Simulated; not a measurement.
# Mg7Ti at 2 levels of theory: results, times and hardware

The system is a crystal of composition Mg7Ti. A relaxation of cell and atoms at the r²SCAN level (8 atoms, 8×8×8 k mesh) took 75 s, on 1 thread of a virtual AMD Turin (Zen 5). Every run below took under five minutes.

Starting cell: 8 atoms, space group Fm-3m, edges of 6.278 Å, angles of 60°, 21.88 Å³ per atom. Relaxations of cell and atoms, run with an electronic-structure code. Settings: an 8×8×8 k mesh; no spin polarisation.

| Method | Basis | Relaxed volume (Å³/atom) | Gap (eV) | Wall time | Hardware |
| --- | --- | --- | --- | --- | --- |
| PBE | PAW, 420 eV | 21.83 | none | 19 s | 1 thread, Intel Xeon 6975P-C (Granite Rapids) |
| r²SCAN | PAW, 500 eV | 21.56 | none | 75 s | 1 thread, virtual AMD Turin (Zen 5) |

No cost ratio is given, since the runs differ in hardware and settings.

The r²SCAN run was launched with `dft run input.yaml --threads 1 --pin off --max-ram 3072MiB --backend cpu --events-out ev --progress --plain --runs-dir out`.

Each time is the wall time of a single run on a shared host, where other jobs can slow it. The program was a development build of December 2026, and later builds may differ in speed. Results belong to these settings; their convergence is not shown here.
